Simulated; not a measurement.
What LDA and CCSD(T) cost for TiNH5O3

TiNH5O3 (SMILES [NH2][Ti]([OH])([OH])[OH]) has 10 atoms, and is taken here as neutral and with spin multiplicity 1. A run at the CCSD(T)/def2-TZVPP level (258 basis functions) took 4.7 min, on 4 threads of an Arm Neoverse V2. Every run below took under five minutes.

Neighbour distances: Ti–O 1.80 to 1.81 Å, Ti–N 1.88 Å, O–H 0.96 Å, N–H 1.01 Å. Single points, run with an electronic-structure code. Hardware for each run: 4 threads of an Arm Neoverse V2.

Method      Basis                       Energy (hartree)  Correlation energy (hartree)  HOMO–LUMO gap (eV)  Dipole (D)  Wall time  Notes
LDA         def2-TZVPP (258 functions)  −1129.15149       –                             3.88                –           1.2 s
BLYP-D4     def2-TZVPP (258 functions)  −1133.25106       –                             3.87                –           1.9 s
B97M-V      def2-TZVPP (258 functions)  −1132.94755       –                             4.37                –           8.5 s
r²SCAN-D4   def2-TZVPP (258 functions)  −1133.08456       –                             4.32                1.46        4.5 s      also forces
HSE06-D4    def2-TZVPP (258 functions)  −1132.71126       –                             5.58                –           3.1 s
PBE0-D4     def2-TZVPP (258 functions)  −1132.73274       –                             6.37                –           2.9 s
r²SCAN0-D4  def2-TZVPP (258 functions)  −1132.99398       –                             6.67                –           4.9 s
PBE-QIDH    def2-TZVPP (258 functions)  −1132.57349       –                             –                   –           6.0 s      9 frozen orbitals
MP2         def2-QZVPP (471 functions)  −1132.19479       −1.49437                      –                   –           18 s       9 frozen orbitals
RPA@PBE     def2-TZVPP (258 functions)  −1132.67869       −2.12458                      –                   –           7.0 s      9 frozen orbitals
CCSD(T)     def2-TZVPP (258 functions)  −1132.12579       −1.45395                      –                   –           4.7 min    9 frozen orbitals

On like hardware and at like settings, PBE-QIDH/def2-TZVPP took about 5.0 times as long as LDA/def2-TZVPP, RPA@PBE/def2-TZVPP about 5.8 times and CCSD(T)/def2-TZVPP about 240 times. No ratio to LDA/def2-TZVPP is drawn for r²SCAN-D4/def2-TZVPP or MP2/def2-QZVPP, since the runs differ in settings.

The CCSD(T)/def2-TZVPP run was launched with:
    dft run in.yaml --threads 4 --pin off --events-out ev --progress --plain --max-ram 10444MiB

Times are wall-clock times, each measured once on a host shared with other jobs, which makes it rough. The times of the program are those of a development build of December 2026. Unless noted, its times include a search for a lower state from other starts. Results belong to these settings; their convergence is not shown here.
